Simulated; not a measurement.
# What PBE and HSE06 cost for CdPS3

The system is a crystal of composition CdPS3. A run at the HSE06 level (10 atoms, 4×4×4 k mesh) needed 7.1 min, on 2 threads of an AMD EPYC 9R45 (Zen 5). Every run below took under ten minutes.

Cell: 10 atoms, space group R-3, edges of 7.446 Å, angles of 49.3°, 21.82 Å³ per atom. Single points with forces, stress and bands on a path, computed with an electronic-structure code. Settings: a 6×6×6 k mesh; no spin polarisation. Each one ran with 2 threads of an Arm Neoverse V2.

| Method | Basis | Gap (eV) | Pressure (GPa) | Largest force (eV/Å) | Wall time |
| --- | --- | --- | --- | --- | --- |
| PBE | PAW, 420 eV | 1.85 | 2.7 | 0.200 | 15 s |
| r²SCAN | PAW, 500 eV | 2.35 | 0.8 | 0.053 | 37 s |

No ratio is drawn from the two times, since the runs differ in settings.

Another cell: 10 atoms, edges of 6.273, 6.273 and 7.483 Å, angles of 65.2°, 90° and 60°, 22.32 Å³ per atom. Single point with forces, stress, bands on a path, DOS, populations and fields on a grid, computed with an electronic-structure code. Settings: plane waves to 420 eV with PAW; a 4×4×4 k mesh; no spin polarisation. HSE06 took 7.1 min on 2 threads of an AMD EPYC 9R45 (Zen 5). Result: gap 2.95 eV, pressure −1.4 GPa, largest force 0.780 eV/Å.

The forces show that the atoms are well away from equilibrium.

The HSE06 run was launched with `dft run input.yaml --threads 2 --pin off --max-ram 5632MiB --backend cpu --events-out ev --progress --plain --runs-dir out`.

Times are wall-clock times, each measured once on a host shared with other jobs, which makes it rough. The program was a development build of December 2026, and later builds may differ in speed. Gaps are read on the k mesh, which can miss the band edges. The results hold for the settings shown, and need not be converged.
